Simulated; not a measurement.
Timings for GeClF3: PBE, PBE0 and more

GeClF3 has 5 atoms, and is taken here with a charge of +1 and with spin multiplicity 2. A run at the PBE0-D4/def2-TZVP level (178 basis functions) took 11 s, on 4 threads of an Arm Neoverse V1, building on an earlier run.

Neighbour distances: Ge–Cl 2.12 Å, Ge–F 1.73 Å. Single points, computed with an electronic-structure code. Settings: def2-TZVP (178 functions); unrestricted; no search from other starts; started from an earlier run. Each run used 4 threads of an Arm Neoverse V1.

Method     Energy (hartree)  Wall time
PBE-D4     −2835.79852       7.0 s
r²SCAN-D4  −2836.40865       24 s
PBE0-D4    −2835.86080       11 s

No ratio to PBE-D4 is drawn for r²SCAN-D4 or PBE0-D4, because of a start from an earlier run.

The PBE0-D4 run was launched with:
    dft run in.yaml --threads 4 --pin off --events-out ev --progress --plain --max-ram 3916MiB

Times are wall-clock times, each measured once on a shared host, where other jobs can slow it. The times of the program are those of a development build of December 2026. Results belong to these settings; their convergence is not shown here.
